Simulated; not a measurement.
# Mo31InS63 at 3 levels of theory: results, times and hardware

The system is a supercell of composition Mo31InS63. A run at the HSE06 level (95 atoms, 1×1×1 shifted k mesh) finished in 2.8 min, on one NVIDIA H100 GPU and 4 threads of an AMD EPYC 7R13 (Zen 3), building on an earlier run. Every run below took under five minutes.

Cell: 95 atoms, edges of 12.489, 12.489 and 12.083 Å, angles of 90°, 90° and 120°, 17.18 Å³ per atom. Single points with forces, run with an electronic-structure code. Settings: spin-polarised; total moment held. Each one ran with one NVIDIA H100 GPU and 4 threads of an AMD EPYC 7R13 (Zen 3).
- PBE (plane waves to 420 eV with PAW (an earlier set); 2×2×2 shifted mesh; started from an earlier run; also populations, field gradients and analysis of states): 50 s; gap 0.16 eV, largest force 0.132 eV/Å, net moment 1.00 μB
- r²SCAN (plane waves to 500 eV with PAW (an earlier set); 1×1×1 shifted mesh): 15 s; gap 0.33 eV, largest force 0.239 eV/Å, net moment 1.00 μB
- HSE06 (plane waves to 420 eV with PAW (an earlier set); 1×1×1 shifted mesh; started from an earlier run; also populations, field gradients and analysis of states): 2.8 min; largest force 0.573 eV/Å

No ratio to PBE is drawn for r²SCAN or HSE06, since the runs differ in settings. At one k point in this cell, the results of HSE06 may be off.

Each time is the wall time of a single run on a host shared with other jobs, which makes it rough. Other jobs may have used the GPU too. The program was a development build of December 2026, and later builds may differ in speed. With spin, its times can include a search for a lower state. Gaps lie between the cell's highest filled and lowest empty level on the k mesh. Results belong to these settings; their convergence is not shown here.
